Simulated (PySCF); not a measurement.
# C5H9NS: results and run times by method

C5H9NS (SMILES CCCSCC#N) has 16 atoms, and is taken here as neutral and with spin multiplicity 1. An NMR calculation at the X3LYP/pcSseg-1 level (171 basis functions) finished in 17 s in PySCF, on 1 thread of an Arm Neoverse V2. Every run below took under a minute.

Neighbour distances: C–S 1.82 Å, C–N 1.15 Å, C–C 1.45 to 1.53 Å, C–H 1.09 to 1.10 Å. NMR calculation, run with PySCF 2.14.0 (with in-house routines). Settings: pcSseg-1 (171 functions); density fitting; continuum solvent, acetone. X3LYP took 17 s on 1 thread of an Arm Neoverse V2. Result: mean C shielding 134.5 ppm, mean H shielding 29.46 ppm, HOMO–LUMO gap 6.61 eV.

Another geometry was used too. Neighbour distances: C–S 1.82 to 1.84 Å, C–N 1.14 Å, C–C 1.43 to 1.52 Å, C–H 1.09 Å. NMR calculation, run with PySCF 2.14.0 (with in-house routines). Settings: pcSseg-1 (171 functions); density fitting; continuum solvent, methanol. KT3 took 14 s on 1 thread of an Arm Neoverse V2. Result: mean C shielding 139.4 ppm, mean H shielding 29.43 ppm, HOMO–LUMO gap 4.66 eV.

Times are wall-clock times, each measured once on a host shared with other jobs, which makes it rough. The results hold for the settings shown, and need not be converged.
